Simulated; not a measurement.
# Timings for AlCl3: PBE, CCSD(T) and more

AlCl3 has 4 atoms, and is taken here as neutral and with spin multiplicity 5, which need not be its ground state. A run at the CCSD(T)/def2-TZVPP level (168 basis functions) finished in 45 s, on 2 threads of an Arm Neoverse V2, building on an earlier run. Every run below took under a minute.

Neighbour distances: Al–Cl 2.32 Å. No bond of normal length joins AlCl2 and Cl, which come within 2.61 Å. Single points, run with an electronic-structure code. Settings: unrestricted; no search from other starts. Each run used 2 threads of an Arm Neoverse V2.

| Method | Basis | Energy (hartree) | Correlation energy (hartree) | Wall time | Notes |
| --- | --- | --- | --- | --- | --- |
| BLYP-D4 | def2-TZVP (148 functions) | −1622.98227 | – | 3.3 s | started from an earlier run |
| PBE-D4 | def2-TZVP (148 functions) | −1622.27988 | – | 3.1 s | started from an earlier run |
| r²SCAN-D4 | def2-TZVP (148 functions) | −1622.85535 | – | 8.0 s | started from an earlier run |
| HF | 6-31G (52 functions) | −1620.19190 | – | 0.50 s |  |
| HSE06-D4 | def2-TZVP (148 functions) | −1622.36947 | – | 5.5 s | started from an earlier run |
| PBE0-D4 | def2-TZVP (148 functions) | −1622.39805 | – | 5.5 s | started from an earlier run |
| ωB97M-V | def2-TZVP (148 functions) | −1622.85484 | – | 16 s | started from an earlier run |
| B2PLYP | def2-TZVP (148 functions) | −1622.44227 | – | 7.0 s | 20 frozen orbitals; started from an earlier run |
| MP2 | def2-TZVP (148 functions) | −1620.93999 | −0.58293 | 3.7 s | 20 frozen orbitals; started from an earlier run |
| RPA@PBE | def2-TZVP (148 functions) | −1621.33095 | −1.03193 | 5.5 s | 20 frozen orbitals; started from an earlier run |
| CCSD(T) | def2-TZVPP (168 functions) | −1621.03975 | −0.68231 | 45 s | 20 frozen orbitals; started from an earlier run |

No ratio to PBE-D4/def2-TZVP is drawn for the higher levels, because of different settings or a start from an earlier run.

The CCSD(T)/def2-TZVPP run was launched with `dft run in.yaml --threads 2 --pin off --events-out ev --progress --plain --max-ram 4352MiB`.

Each time is the wall time of a single run on a shared host, where other jobs can slow it. The times of the program are those of a development build of December 2026. Results belong to these settings; their convergence is not shown here.
